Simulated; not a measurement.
# Timings for C3FO: HF and r²SCAN

C3FO (SMILES Fc1c2o[c-]1-2) has 5 atoms, and is taken here with a charge of −1 and with spin multiplicity 1. A run at the r²SCAN-D4/def2-SVPD level (106 basis functions) finished in 1.4 s, on 2 threads of an Arm Neoverse V1.

Neighbour distances: C–F 1.39 Å, C–O 1.43 Å, C–C 1.42 to 1.82 Å. Single points, computed with an electronic-structure code. Each run used 2 threads of an Arm Neoverse V1.

| Method | Basis | Energy (hartree) | Wall time | Notes |
| --- | --- | --- | --- | --- |
| r²SCAN-D4 | def2-SVPD (106 functions) | −288.84660 | 1.4 s | no search from other starts |
| HF | STO-3G (25 functions) | −283.73807 | 0.10 s |  |

No cost ratio is given, since the runs differ in settings.

The r²SCAN-D4/def2-SVPD run was launched with `dft run input.yaml --threads 2 --pin off --max-ram 4350MiB --events-out events.jsonl --progress --plain --runs-dir runs`.

Times are wall-clock times, each measured once on a shared host, where other jobs can slow it. The program was a development build of December 2026, and later builds may differ in speed. Unless noted, its times include a search for a lower state from other starts. Results belong to these settings; their convergence is not shown here.
